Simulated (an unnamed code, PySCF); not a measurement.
C6H7Al at 13 levels of theory: results, times and hardware

C6H7Al (SMILES [AlH2][c]1ccccc1) has 14 atoms, and is taken here as neutral and with spin multiplicity 1. A run at the CCSD(T)/def2-TZVPP level (326 basis functions) needed 8.8 min in the unnamed code, on 4 threads of an Intel Xeon Platinum 8488C (Sapphire Rapids).

Neighbour distances: Al–C 1.94 Å, C–C 1.39 to 1.40 Å, Al–H 1.59 Å, C–H 1.08 to 1.09 Å. Single points, run with the unnamed code. Each run used 4 threads of an Intel Xeon Platinum 8488C (Sapphire Rapids).

Method      Basis                       Energy (hartree)  Correlation energy (hartree)  HOMO–LUMO gap (eV)  Dipole (D)  Wall time  Notes
LDA         def2-TZVPP (326 functions)  −472.13268        –                             4.00                –           1.6 s
BLYP-D4     def2-TZVPP (326 functions)  −475.28231        –                             3.97                –           1.9 s
B97M-V      def2-TZVPP (326 functions)  −475.31769        –                             4.27                –           6.5 s
r²SCAN-D4   def2-TZVPP (326 functions)  −475.18881        –                             4.42                1.19        4.6 s      also forces
HSE06-D4    def2-TZVPP (326 functions)  −474.94348        –                             4.99                –           3.5 s
PBE0-D4     def2-TZVPP (326 functions)  −474.96392        –                             5.75                –           3.0 s
r²SCAN0-D4  def2-TZVPP (326 functions)  −475.16043        –                             6.00                –           4.3 s
PBE-QIDH    def2-TZVPP (326 functions)  −474.82470        –                             –                   –           7.5 s      11 frozen orbitals
MP2         def2-QZVPP (622 functions)  −474.38586        −1.08739                      –                   –           34 s       11 frozen orbitals
RPA@PBE     def2-TZVPP (326 functions)  −474.88680        −1.66891                      –                   –           6.0 s      11 frozen orbitals
CCSD(T)     def2-TZVPP (326 functions)  −474.39454        −1.11273                      –                   –           8.8 min    11 frozen orbitals

With matching settings and hardware, PBE-QIDH/def2-TZVPP took about 4.8 times as long as LDA/def2-TZVPP, RPA@PBE/def2-TZVPP about 3.9 times and CCSD(T)/def2-TZVPP about 340 times. No ratio to LDA/def2-TZVPP is drawn for r²SCAN-D4/def2-TZVPP or MP2/def2-QZVPP, since the runs differ in settings.

Another geometry was used too. Neighbour distances: Al–C 1.98 Å, C–C 1.38 to 1.40 Å, Al–H 1.55 Å, C–H 1.08 to 1.09 Å. TDDFT calculations with polarisability, run with PySCF 2.14.0 (with in-house routines). Settings: def2-SVPD (200 functions); density fitting. Each run used 1 thread of an Intel Xeon Platinum 8488C (Sapphire Rapids).

Method  Lowest singlet excitation (eV)  HOMO–LUMO gap (eV)  Notes
BLYP    4.18                            3.99                6 singlets and 5 triplets
PBE0    4.83                            5.80                6 singlets and 2 triplets

The CCSD(T)/def2-TZVPP run was launched with:
    dft run in.yaml --threads 4 --pin off --events-out ev --progress --plain --max-ram 11315MiB

Times are wall-clock times, each measured once on a host shared with other jobs, which makes it rough. The unnamed code was a development build of December 2026, and later builds may differ in speed. Unless noted, its times include a search for a lower state from other starts. The results hold for the settings shown, and need not be converged.
